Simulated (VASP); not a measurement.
A run of VASP 6.6.1 is set up as follows.

INCAR

```
ALGO     = Normal         # electronic algorithm
EDIFF    = 1E-8           # SCF threshold, eV
ENCUT    = 600            # plane-wave cutoff, eV
IBRION   = 6              # ionic algorithm
ISIF     = 3              # what is computed and relaxed
ISMEAR   = -1             # smearing method
ISPIN    = 2              # spin polarisation
LASPH    = T              # aspherical terms in the spheres
LCHARG   = F              # write CHGCAR
LMAXMIX  = 4              # l up to which the mixer works
LORBIT   = 11             # projections on sites
LREAL    = F              # projectors in reciprocal space
LWAVE    = F              # write WAVECAR
MAGMOM   = 2              # initial moments
NELM     = 150            # most SCF steps
NFREE    = 2            
NSW      = 1              # ionic steps
POTIM    = 0.015          # step
PREC     = Accurate       # precision mode
SIGMA    = 0.05           # smearing width, eV
```

The input KPOINTS:

```
k-points
0
Gamma
  9 9 9
```

POSCAR

```
V
1.0
   -1.5143500000      1.5143500000      1.5143500000
    1.5143500000     -1.5143500000      1.5143500000
    1.5143500000      1.5143500000     -1.5143500000
V
1
Direct
    0.0000000000      0.0000000000      0.0000000000
```

Potentials or basis: VASP PAW LDA potentials, release 64 (V_sv).

Command:

```sh
$ cat potpaw_LDA.64/V_sv/POTCAR > POTCAR
$ mpirun -np 1 vasp_std > vasp.out
```

Question: Predict the elastic constants C11, C12, C44.

Answer: 168, 110, -48 GPa.

Question: Estimate the Voigt bulk modulus.

Answer: 129 GPa.

Question: Predict the net moment.

Answer: 0.00 μB per cell.

Clamped-ion elastic tensor (GPa):
```
168 110 110   0   0   0
110 168 110   0   0   0
110 110 168   0   0   0
  0   0   0 -48   0   0
  0   0   0   0 -48   0
  0   0   0   0   0 -48
```

Pressure term: the cell is under a tension of 17.9 GPa (a pressure of −17.9 GPa), the mean of the first three numbers on the first "in kB" line of OUTCAR. VASP's IBRION = 6 tables leave the pressure out of the nine constants of the upper-left block (C11, C12, …, C33). This is a convention, and it matters only for a stressed cell: the moduli and the test of stability need the slopes of stress against strain, which include it. So 17.9 GPa was taken from those nine, and the others, such as C44, are unchanged. That makes C11 168 GPa in place of 186, and the Voigt bulk modulus 129 GPa in place of 147.

Caveat: the cell is under stress, which shifts elastic constants; the elastic tensor has a negative eigenvalue, so either the cell is unstable as it stands or the mesh is too thin.

Run time: the LDA elastic-constant run behind this took 2.5 min of wall time on one MPI rank of Intel Xeon 6975P-C (Granite Rapids). The host was shared with other jobs, which can slow a run.
